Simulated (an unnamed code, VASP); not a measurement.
What PBE and HSE06 cost for In9P9

The system is a supercell of composition In9P9. A run at the HSE06 level (18 atoms, 6×6×1 k mesh) finished in 17 s in the unnamed code, on one NVIDIA H100 GPU and 2 threads of an AMD EPYC 7R13 (Zen 3).

Cell: 18 atoms, edges of 4.214, 4.214 and 30.969 Å, angles of 90°, 90° and 120°, 26.46 Å³ per atom. Single points, run with the unnamed code. Settings: plane waves to 420 eV with PAW (an earlier set); no spin polarisation. Each one ran with one NVIDIA H100 GPU and 2 threads of an AMD EPYC 7R13 (Zen 3).

Method      k mesh  Gap (eV)  Wall time  Notes
PBE-D3(BJ)  9×9×1   0.44      5.2 s      also forces
HSE06       6×6×1   1.18      17 s

No ratio is drawn from the two times, since the runs differ in settings.

Another structure of this composition: 18 atoms, edges of 4.162, 4.162 and 30.587 Å, angles of 90°, 90° and 120°, 25.50 Å³ per atom. Single point with forces and stress, computed with VASP 6.6.1. Settings: plane waves to 440 eV with PAW (In_d, P); a 6×6×2 k mesh; no spin polarisation; r²SCAN+rVV10 with 1 MPI rank on an AMD EPYC (Zen 5). Result: gap 1.06 eV, pressure 0.0 GPa.

r²SCAN+rVV10 includes a first step with PBE.

Each step of the r²SCAN+rVV10 run was launched with:
    mpirun -np 1 vasp_std > vasp.out

Each time is the wall time of a single run on a shared host, where other jobs can slow it. Other jobs may have used the GPU too. The times of the unnamed code are those of a development build of December 2026. Gaps lie between the cell's highest filled and lowest empty level on the k mesh. The results hold for the settings shown, and need not be converged.
